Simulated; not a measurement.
# The cost of calculations on C2H12GeSi2

C2H12GeSi2 (SMILES [SiH3]C[SiH2][CH2][GeH3]) has 17 atoms, and is taken here as neutral and with spin multiplicity 1. A run at the CCSD(T)/def2-SVP level (156 basis functions) needed 2.9 min, on 2 threads of an AMD EPYC (Zen 3). Every run below took under five minutes.

Neighbour distances include: Ge–C 1.96 Å, Si–C 1.88 Å, Ge–H 1.54 Å, Si–H 1.50 Å. Single points, computed with an electronic-structure code. Hardware for each run: 2 threads of an AMD EPYC (Zen 3).
- MP2 (def2-TZVPP, 362 functions; 21 frozen orbitals): 65 s; energy −2736.89627 hartree, correlation energy −0.88050 hartree
- CCSD(T) (def2-SVP, 156 functions; 21 frozen orbitals): 2.9 min; energy −2736.29178 hartree, correlation energy −0.83347 hartree

No ratio is drawn from the two times, since the runs differ in settings.

Another geometry was used too. Neighbour distances include: Ge–C 1.96 Å, Si–C 1.90 Å, Ge–H 1.50 Å, Si–H 1.47 Å. Single point, run with an electronic-structure code. Settings: def2-SVP (156 functions); no search from other starts. r²SCAN-D4 took 11 s on 2 threads of an AMD EPYC (Zen 3). Result: energy −2738.80632 hartree, HOMO–LUMO gap 7.84 eV.

The CCSD(T)/def2-SVP run was launched with `dft run input.yaml --threads 2 --pin off --max-ram 5220MiB --events-out events.jsonl --progress --plain --runs-dir runs`.

Times are wall-clock times, each measured once on a shared host, where other jobs can slow it. The program was a development build of December 2026, and later builds may differ in speed. Unless noted, its times include a search for a lower state from other starts. The results hold for the settings shown, and need not be converged.
